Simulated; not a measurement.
Ta3 at 7 levels of theory: results, times and hardware

Ta3 has 3 atoms, and is taken here as neutral and with spin multiplicity 4, which need not be its ground state. A run at the RPA@PBE/def2-TZVP level (120 basis functions) finished in 7.0 s, on 2 threads of an AMD EPYC 7R43 (Zen 3), building on an earlier run.

Neighbour distances: Ta–Ta 2.43 to 2.52 Å. Single points, computed with an electronic-structure code. Settings: def2-TZVP (120 functions); unrestricted; no search from other starts; core potential; started from an earlier run. Each one ran with 2 threads of an AMD EPYC 7R43 (Zen 3).

Method        Energy (hartree)  Correlation energy (hartree)  Wall time  Notes
PBE-D4        −170.94086        –                             9.5 s
r²SCAN-D4     −170.88919        –                             23 s
CAM-B3LYP-D4  −170.58484        –                             14 s
r²SCAN0-D4    −170.70678        –                             30 s
r²SCANh-D4    −170.81557        –                             25 s
B2PLYP        −170.45087        –                             14 s       no frozen orbitals
RPA@PBE       −170.22499        −1.49278                      7.0 s      no frozen orbitals

No ratio to PBE-D4 is drawn for the higher levels, because of a start from an earlier run. ⟨S²⟩ of the unrestricted determinant reaches 4.67, against 3.75 for a pure spin state.

The RPA@PBE run was launched with:
    dft run in.yaml --threads 2 --pin off --events-out ev --progress --plain --max-ram 4352MiB

Times are wall-clock times, each measured once on a host shared with other jobs, which makes it rough. The times of the program are those of a development build of December 2026. Results belong to these settings; their convergence is not shown here.
